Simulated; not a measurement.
How long does PBE0 take for Ga2As3?

Ga2As3 has 5 atoms, and is taken here with a charge of −1 and with spin multiplicity 3, which need not be its ground state. A run at the PBE0-D4/def2-TZVPD level (270 basis functions) finished in 48 s, on 4 threads of an Intel Xeon at 2.5 GHz. Every run below took under five minutes.

Neighbour distances: As–As 2.41 to 2.52 Å, Ga–As 2.47 to 3.00 Å, Ga–Ga 2.48 Å. Single points, computed with an electronic-structure code. Settings: def2-TZVPD (270 functions); unrestricted; no search from other starts. Each one ran with 4 threads of an Intel Xeon at 2.5 GHz.

Method     Energy (hartree)  Wall time  Notes
PBE-D4     −10555.93497      21 s       started from an earlier run
r²SCAN-D4  −10557.45247      63 s       started from an earlier run
PBE0-D4    −10556.18833      48 s

No ratio to PBE-D4 is drawn for r²SCAN-D4 or PBE0-D4, because of different settings or a start from an earlier run. The highest filled level lies above zero in at least one run, where the extra charge is then held only by the finite basis.

The PBE0-D4 run was launched with:
    dft run in.yaml --threads 4 --pin off --events-out ev --progress --plain --max-ram 4787MiB

Times are wall-clock times, each measured once on a shared host, where other jobs can slow it. The program was a development build of December 2026, and later builds may differ in speed. The results hold for the settings shown, and need not be converged.
